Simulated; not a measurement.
# The cost of calculations on MnCo2Si

The system is a crystal of composition MnCo2Si. A relaxation of cell and atoms at the r²SCAN level (4 atoms, 14×14×14 k mesh) finished in 2.0 min, on 1 thread of an Intel Xeon 6975P-C (Granite Rapids). Every run below took under five minutes.

Starting cell: 4 atoms, space group Fm-3m, edges of 3.980 Å, angles of 60°, 11.14 Å³ per atom. Relaxations of cell and atoms, computed with an electronic-structure code. Further output: populations. Settings: a 14×14×14 k mesh; spin-polarised.
- PBE-D3(BJ) (plane waves to 420 eV with PAW): 1.9 min on 1 thread of an Arm Neoverse V2; relaxed volume 10.82 Å³/atom, no gap, net moment 5.00 μB
- r²SCAN (plane waves to 500 eV with PAW): 2.0 min on 1 thread of an Intel Xeon 6975P-C (Granite Rapids); relaxed volume 10.88 Å³/atom, no gap, net moment 5.00 μB

No ratio is drawn from the two times, since the runs differ in hardware and settings.

The r²SCAN run was launched with `dft run input.yaml --threads 1 --pin off --max-ram 2560MiB --backend cpu --events-out ev --progress --plain --runs-dir out`.

Each time is the wall time of a single run on a host shared with other jobs, which makes it rough. The program was a development build of December 2026, and later builds may differ in speed. With spin, its times can include a search for a lower state. Some runs may not have reached the lowest state. Results belong to these settings; their convergence is not shown here.
